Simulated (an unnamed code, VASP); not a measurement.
# What PBE and r²SCAN0 cost for NiO

The system is a crystal of composition NiO. A run at the r²SCAN0 level (2 atoms, 6×6×6 k mesh) needed 79 s in the unnamed code, on 2 threads of an AMD EPYC (Zen 3).

Cell: 2 atoms, space group Pm-3m, edges of 2.505 Å, angles of 90°, 7.86 Å³ per atom. Single points with forces and stress, run with the unnamed code.
- PBE (plane waves to 420 eV with PAW; 11×11×11 mesh; no spin polarisation): 1.5 s on 2 threads of an AMD EPYC 7571; no gap, pressure 23.8 GPa
- PBEsol+U (plane waves to 420 eV with PAW; 7×7×7 mesh; U = 1 eV on Ni; no spin polarisation; also populations): 0.98 s on 2 threads of an Arm Neoverse V2; no gap, pressure 11.2 GPa
- r²SCAN0 (plane waves to 500 eV with PAW; 6×6×6 mesh; spin-polarised): 79 s on 2 threads of an AMD EPYC (Zen 3); no gap, pressure 20.9 GPa, net moment 2.00 μB

No ratio to PBE is drawn for r²SCAN0, since the runs differ in hardware and settings.

Starting cell: 2 atoms, space group Pm-3m, edges of 2.650 Å, angles of 90°, 9.30 Å³ per atom. Relaxation of cell and atoms, run with VASP 6.6.1. Further output: populations. Settings: plane waves to 600 eV with PAW (Ni, O); a 6×6×6 k mesh; spin-polarised; r²SCAN. Result: relaxed volume 8.65 Å³/atom, no gap, net moment 2.00 μB.

The r²SCAN0 run was launched with `dft run input.yaml --threads 2 --pin off --max-ram 5632MiB --backend cpu --events-out ev --progress --plain --runs-dir out`.

Times are wall-clock times, each measured once on a shared host, where other jobs can slow it. The unnamed code was a development build of December 2026, and later builds may differ in speed. With spin, its times can include a search for a lower state. Some runs may not have reached the lowest state. Results belong to these settings; their convergence is not shown here.
